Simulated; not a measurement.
How long does HSE06 take for Cs8Sn8SiI23?

The system is a supercell of composition Cs8Sn8SiI23 with a charge of −1 per cell. A run at the HSE06 level (40 atoms, 1×1×1 shifted k mesh) needed 27 s, on one NVIDIA GB200 GPU and 8 threads of an Arm Neoverse V2.

Cell: 40 atoms, edges of 12.314 Å, angles of 90°, 46.69 Å³ per atom. Single points with forces, populations and analysis of states, computed with an electronic-structure code. Settings: a 1×1×1 shifted k mesh; no spin polarisation; symmetry off. Each one ran with one NVIDIA GB200 GPU and 8 threads of an Arm Neoverse V2.

Method  Basis        Gap (eV)  Largest force (eV/Å)  Wall time
r²SCAN  PAW, 500 eV  0.92      0.174                 5.0 s
HSE06   PAW, 420 eV  1.29      0.183                 27 s

No cost ratio is given, since the runs differ in settings.

The HSE06 run was launched with:
    dft run in.yaml --threads 8 --pin off --max-ram 118750MiB --runs-dir r --events-out ev --progress --plain --backend cuda --devices 0, --max-vram 170GiB

Times are wall-clock times, each measured once on a host shared with other jobs, which makes it rough. Other jobs may have used the GPU too. The program was a development build of December 2026, and later builds may differ in speed. Gaps lie between the cell's highest filled and lowest empty level on the k mesh. The results hold for the settings shown, and need not be converged.
